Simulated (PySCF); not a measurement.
# What PBE and B3LYP cost for Hg4

Hg4 has 4 atoms, and is taken here as neutral and with spin multiplicity 1. A run at the B3LYP level (128 basis functions) finished in 6.8 s in PySCF, on 4 threads of an Arm Neoverse N1, building on an earlier run.

No bond of normal length joins Hg, Hg, Hg and Hg, which come within 3.53 Å. Single points with forces, run with PySCF 2.14.0. Settings: Hg def2-SVP with ECP60 (128 functions); density fitting; started from an earlier run. Hardware for each run: 4 threads of an Arm Neoverse N1.
- PBE: 5.9 s; energy −614.20948 hartree, HOMO–LUMO gap 4.03 eV
- TPSS: 7.3 s; energy −613.89324 hartree, HOMO–LUMO gap 4.14 eV
- HF: 5.4 s; energy −610.18331 hartree, HOMO–LUMO gap 8.42 eV
- B3LYP: 6.8 s; energy −614.29502 hartree, HOMO–LUMO gap 4.98 eV

No ratio to PBE is drawn for TPSS or B3LYP, because of a start from an earlier run.

The B3LYP run was launched with `OMP_NUM_THREADS=4 python run.py`.

Times are wall-clock times, each measured once on a host shared with other jobs, which makes it rough. The results hold for the settings shown, and need not be converged.
